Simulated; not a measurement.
# The cost of calculations on CH6FNSi

CH6FNSi (SMILES C[Si-]([NH3+])F) has 10 atoms, and is taken here as neutral and with spin multiplicity 1. A run at the r²SCAN-D4/def2-SVP level (90 basis functions) finished in 1.0 s, on 1 thread of an AMD EPYC 9R45 (Zen 5). Every run below took under ten seconds.

Neighbour distances include: Si–F 1.67 Å, Si–N 2.23 Å, Si–C 1.92 Å, N–H 1.01 Å. Single points, computed with an electronic-structure code. Hardware for each run: 1 thread of an AMD EPYC 9R45 (Zen 5).

| Method | Basis | Energy (hartree) | Wall time | Notes |
| --- | --- | --- | --- | --- |
| r²SCAN-D4 | def2-SVP (90 functions) | −485.47222 | 1.0 s | no search from other starts |
| HF | STO-3G (30 functions) | −478.26073 | 0.14 s |  |

No ratio is drawn from the two times, since the runs differ in settings.

The r²SCAN-D4/def2-SVP run was launched with `dft run input.yaml --threads 1 --pin off --max-ram 2610MiB --events-out events.jsonl --progress --plain --runs-dir runs`.

Times are wall-clock times, each measured once on a shared host, where other jobs can slow it. The program was a development build of December 2026, and later builds may differ in speed. Unless noted, its times include a search for a lower state from other starts. The results hold for the settings shown, and need not be converged.
